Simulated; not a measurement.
# Tl2TeF6: results and run times by method

The system is a crystal of composition Tl2TeF6. A run at the r²SCAN level (9 atoms, 6×6×6 k mesh) needed 12 s, on 2 threads of an Arm Neoverse V1. Every run below took under a minute.

Cell: 9 atoms, space group Fm-3m, edges of 6.233 Å, angles of 60°, 19.03 Å³ per atom. Single points with forces, stress and bands on a path, computed with an electronic-structure code. Settings: a 6×6×6 k mesh; no spin polarisation. Each run used 2 threads of an Arm Neoverse V1.
- PBE (plane waves to 420 eV with PAW): 5.0 s; gap 3.42 eV, pressure 2.9 GPa, largest force 0.267 eV/Å
- r²SCAN (plane waves to 500 eV with PAW): 12 s; gap 3.69 eV, pressure 0.0 GPa, largest force 0.001 eV/Å

No ratio is drawn from the two times, since the runs differ in settings.

The r²SCAN run was launched with `dft run input.yaml --threads 2 --pin off --max-ram 3686MiB --backend cpu --events-out ev --progress --plain --runs-dir out`.

Each time is the wall time of a single run on a shared host, where other jobs can slow it. The program was a development build of December 2026, and later builds may differ in speed. Gaps are read on the k mesh, which can miss the band edges. Results belong to these settings; their convergence is not shown here.
